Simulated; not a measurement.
# What PBE and CCSD(T) cost for BSiH4O2

BSiH4O2 has 8 atoms, and is taken here with a charge of +1 and with spin multiplicity 1. A run at the CCSD(T)/def2-TZVPP level (191 basis functions) took 49 s, on 2 threads of an Arm Neoverse V2. Every run below took under a minute.

Neighbour distances include: Si–O 1.84 Å, B–O 1.31 to 1.47 Å, Si–H 1.51 Å, O–H 0.96 to 0.97 Å. Single points, computed with an electronic-structure code. Settings: def2-TZVPP (191 functions). Each one ran with 2 threads of an Arm Neoverse V2.

| Method | Energy (hartree) | Correlation energy (hartree) | HOMO–LUMO gap (eV) | Wall time | Notes |
| --- | --- | --- | --- | --- | --- |
| PBE-D4 | −466.70464 | – | – | 2.2 s |  |
| r²SCAN-D4 | −466.93153 | – | – | 4.1 s |  |
| B3LYP-D4 | −467.09389 | – | – | 2.7 s |  |
| PBE0-D4 | −466.73641 | – | 4.78 | 2.7 s |  |
| ωB97M-V | −466.98360 | – | – | 8.5 s |  |
| CCSD(T) | −466.28979 | −0.71971 | – | 49 s | 8 frozen orbitals |

On like hardware and at like settings, r²SCAN-D4 took about 1.8 times as long as PBE-D4, ωB97M-V about 3.9 times and CCSD(T) about 22 times.

The CCSD(T) run was launched with `dft run in.yaml --threads 2 --pin off --events-out ev --progress --plain --max-ram 4352MiB`.

Times are wall-clock times, each measured once on a shared host, where other jobs can slow it. The program was a development build of December 2026, and later builds may differ in speed. Unless noted, its times include a search for a lower state from other starts. Results belong to these settings; their convergence is not shown here.
